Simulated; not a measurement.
# How long does HSE06 take for W23S47F?

The system is a supercell of composition W23S47F with a charge of −2 per cell. A run at the HSE06 level (71 atoms, 1×1×1 shifted k mesh) needed 88 s, on one NVIDIA H100 GPU and 4 threads of an AMD EPYC 7R13 (Zen 3), building on an earlier run.

Cell: 71 atoms, edges of 10.833, 10.833 and 12.165 Å, angles of 90°, 90° and 120°, 17.41 Å³ per atom. Single points with forces, run with an electronic-structure code. Settings: spin-polarised; total moment held. Each run used one NVIDIA H100 GPU and 4 threads of an AMD EPYC 7R13 (Zen 3).

| Method | Basis | k mesh | Gap (eV) | Largest force (eV/Å) | Net moment (μB) | Wall time | Notes |
| --- | --- | --- | --- | --- | --- | --- | --- |
| PBE | PAW (an earlier set), 420 eV | 2×2×2 shifted | 0.09 | 0.164 | 1.00 | 25 s | started from an earlier run; also populations, field gradients and analysis of states |
| r²SCAN | PAW (an earlier set), 500 eV | 2×2×2 shifted | 0.20 | 0.354 | 1.00 | 20 s |  |
| HSE06 | PAW (an earlier set), 420 eV | 1×1×1 shifted | 0.70 | 0.531 | 1.00 | 88 s | started from an earlier run; also populations, field gradients and analysis of states |

No ratio to PBE is drawn for r²SCAN or HSE06, since the runs differ in settings. At one k point in this cell, the results of HSE06 may be off.

Times are wall-clock times, each measured once on a host shared with other jobs, which makes it rough. Other jobs may have used the GPU too. The times of the program are those of a development build of December 2026. With spin, its times can include a search for a lower state. Gaps lie between the cell's highest filled and lowest empty level on the k mesh. Results belong to these settings; their convergence is not shown here.
